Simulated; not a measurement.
How long does B2PLYP take for C5H6O2?

C5H6O2 has 13 atoms, and is taken here with a charge of +1 and with spin multiplicity 2. A run at the B2PLYP/def2-TZVPP level needed 16 s, on 4 threads of an Arm Neoverse V2. Every run below took under a minute.

Neighbour distances: C–O 1.16 to 1.49 Å, C–C 1.42 to 1.50 Å, C–H 1.08 to 1.10 Å. Single points, computed with an electronic-structure code. Settings: def2-TZVPP; unrestricted. Hardware for each run: 4 threads of an Arm Neoverse V2.

Method     Energy (hartree)  Wall time  Notes
LDA        −341.55006        3.8 s
PBE-D4     −344.01462        6.9 s
r²SCAN-D4  −344.22966        12 s
B3LYP-D4   −344.42431        10 s
PBE0-D4    −344.02502        9.7 s
ωB97M-V    −344.28343        24 s
B2PLYP     −344.13505        16 s       7 frozen orbitals

No ratio to PBE-D4 is drawn for the higher levels, because of searches for a lower state.

The B2PLYP run was launched with:
    dft run input.yaml --threads 4 --pin off --max-ram 10240MiB --backend cpu --events-out ev --progress --plain --runs-dir out

Times are wall-clock times, each measured once on a host shared with other jobs, which makes it rough. The times of the program are those of a development build of December 2026. Unless noted, its times include a search for a lower state from other starts. Results belong to these settings; their convergence is not shown here.
